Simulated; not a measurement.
# CH4ClOSSi at 8 levels of theory: results, times and hardware

CH4ClOSSi (SMILES CO[Si](S)Cl) has 9 atoms, and is taken here as neutral and with spin multiplicity 2. A run at the CCSD(T)/def2-TZVPP level (244 basis functions) took 16 s, on one NVIDIA H100 GPU and 2 threads of an AMD EPYC 7R13 (Zen 3).

Neighbour distances include: Si–Cl 2.06 Å, Si–S 2.14 Å, Si–O 1.63 Å, C–O 1.41 Å. Single points, computed with an electronic-structure code. Settings: unrestricted.

| Method | Basis | Energy (hartree) | Correlation energy (hartree) | Dipole (D) | Wall time | Hardware | Notes |
| --- | --- | --- | --- | --- | --- | --- | --- |
| PBE-D4 | def2-TZVPP (244 functions) | −1263.14885 | – | 1.99 | 5.5 s | 2 threads, AMD EPYC 7R13 (Zen 3) | also forces |
| r²SCAN-D4 | def2-TZVPP (244 functions) | −1263.64310 | – | 2.07 | 11 s | 2 threads, AMD EPYC 7R13 (Zen 3) | also forces |
| B3LYP-D4 | def2-TZVPP (244 functions) | −1263.84893 | – | 2.13 | 12 s | 2 threads, AMD EPYC 7R13 (Zen 3) | also forces |
| PBE0-D4 | def2-TZVPP (244 functions) | −1263.24937 | – | – | 11 s | 2 threads, AMD EPYC 7R13 (Zen 3) |  |
| ωB97M-V | def2-TZVPP (244 functions) | −1263.67112 | – | 2.15 | 28 s | 2 threads, AMD EPYC 7R13 (Zen 3) | also forces |
| B2PLYP | def2-TZVPP (244 functions) | −1263.31780 | – | – | 13 s | 2 threads, AMD EPYC 7R13 (Zen 3) | 17 frozen orbitals |
| MP2 | def2-QZVPP (444 functions) | −1262.17735 | −0.94358 | – | 6.5 s | 1 × NVIDIA H100 + 2 threads, AMD EPYC 7R13 (Zen 3) | 17 frozen orbitals |
| CCSD(T) | def2-TZVPP (244 functions) | −1262.15494 | −0.96011 | – | 16 s | 1 × NVIDIA H100 + 2 threads, AMD EPYC 7R13 (Zen 3) | 17 frozen orbitals |

No ratio to PBE-D4/def2-TZVPP is drawn for the higher levels, because of different hardware or settings or searches for a lower state.

Neighbour distances at the start include: Si–Cl 2.02 Å, Si–S 2.18 Å, Si–O 1.62 Å, C–O 1.40 Å. Geometry optimisation, run with an electronic-structure code. Settings: def2-TZVP (197 functions); unrestricted. PBE0-D4 took 32 s on one NVIDIA H100 GPU and 2 threads of an AMD EPYC 7R13 (Zen 3). Result: energy −1263.24751 hartree, dipole 2.12 D.

The CCSD(T)/def2-TZVPP run was launched with `dft run in.yaml --threads 2 --pin off --events-out ev --progress --plain --max-ram 32768MiB --backend cuda --devices 0, --max-vram 18GiB`.

Times are wall-clock times, each measured once on a shared host, where other jobs can slow it. Other jobs may have used the GPU too. The times of the program are those of a development build of December 2026. Unless noted, its times include a search for a lower state from other starts. The results hold for the settings shown, and need not be converged.
